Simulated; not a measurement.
# Ga3P at 2 levels of theory: results, times and hardware

The system is a crystal of composition Ga3P. A run at the r²SCAN level (4 atoms, 10×10×6 k mesh) needed 19 s, on 1 thread of an Intel Xeon 6975P-C (Granite Rapids). Every run below took under five minutes.

Cell: 4 atoms, space group P-4m2, edges of 3.728, 3.728 and 6.489 Å, angles of 90°, 22.55 Å³ per atom. Single points with forces and stress, computed with an electronic-structure code. Settings: a 10×10×6 k mesh; no spin polarisation. Each run used 1 thread of an Intel Xeon 6975P-C (Granite Rapids).
- PBE (plane waves to 420 eV with PAW; also bands on a path, DOS, Bader charges, populations and fields on a grid): 67 s; no gap, pressure 0.0 GPa, largest force 0.007 eV/Å
- r²SCAN (plane waves to 500 eV with PAW): 19 s; no gap, pressure −2.4 GPa, largest force 0.049 eV/Å

No ratio is drawn from the two times, since the runs differ in settings.

The r²SCAN run was launched with `dft run input.yaml --threads 1 --pin off --max-ram 2560MiB --backend cpu --events-out ev --progress --plain --runs-dir out`.

Each time is the wall time of a single run on a shared host, where other jobs can slow it. The program was a development build of December 2026, and later builds may differ in speed. The results hold for the settings shown, and need not be converged.
